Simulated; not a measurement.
The cost of calculations on CHB2

CHB2 (SMILES [B+]=[B-]=[CH+]) has 4 atoms, and is taken here with a charge of +1 and with spin multiplicity 1. A run at the r²SCAN-D4/def2-SVP level (47 basis functions) finished in 30 s, on 1 thread of an Arm Neoverse V1. Every run below took under a minute.

Neighbour distances: B–C 1.37 Å, B–B 1.46 Å, C–H 1.08 Å. Single points, computed with an electronic-structure code. Hardware for each run: 1 thread of an Arm Neoverse V1.

Method     Basis                    Energy (hartree)  Wall time  Notes
r²SCAN-D4  def2-SVP (47 functions)  −87.62319         30 s       no search from other starts
HF         STO-3G (16 functions)    −86.08227         1.1 s

No ratio is drawn from the two times, since the runs differ in settings.

The r²SCAN-D4/def2-SVP run was launched with:
    dft run input.yaml --threads 1 --pin off --max-ram 2610MiB --events-out events.jsonl --progress --plain --runs-dir runs

Each time is the wall time of a single run on a host shared with other jobs, which makes it rough. The times of the program are those of a development build of December 2026. Unless noted, its times include a search for a lower state from other starts. Results belong to these settings; their convergence is not shown here.
